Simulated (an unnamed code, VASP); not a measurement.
The cost of calculations on WRhP3

The system is a crystal of composition WRhP3. A relaxation of cell and atoms at the r²SCAN+rVV10 level (10 atoms, 6×6×4 k mesh) finished in 33 min in VASP, with 4 MPI ranks on an Intel Xeon Platinum 8488C (Sapphire Rapids).

Starting cell: 10 atoms, space group P6_3/mmc, edges of 5.017, 5.017 and 7.526 Å, angles of 90°, 90° and 120°, 16.40 Å³ per atom. Relaxation of cell and atoms, run with VASP 6.6.1. Settings: plane waves to 550 eV with PAW (P, Rh_pv, W_sv); a 6×6×4 k mesh; no spin polarisation. r²SCAN+rVV10 took 33 min with 4 MPI ranks on an Intel Xeon Platinum 8488C (Sapphire Rapids). Result: relaxed volume 16.50 Å³/atom, no gap.

The time of r²SCAN+rVV10 includes a first relaxation with PBE, which took 4.9 min.

Starting cell: 10 atoms, space group P6_3/mmc, edges of 6.809, 6.809 and 6.190 Å, angles of 90°, 90° and 120°, 24.86 Å³ per atom. Relaxation of cell and atoms, run with the unnamed code. Settings: plane waves to 420 eV with PAW; a 6×6×4 k mesh; no spin polarisation; PBEsol. Result: relaxed volume 16.40 Å³/atom, no gap.

Each step of the r²SCAN+rVV10 run was launched with:
    mpirun -np 4 vasp_std > vasp.out

Each time is the wall time of a single run on a host shared with other jobs, which makes it rough. The results hold for the settings shown, and need not be converged.
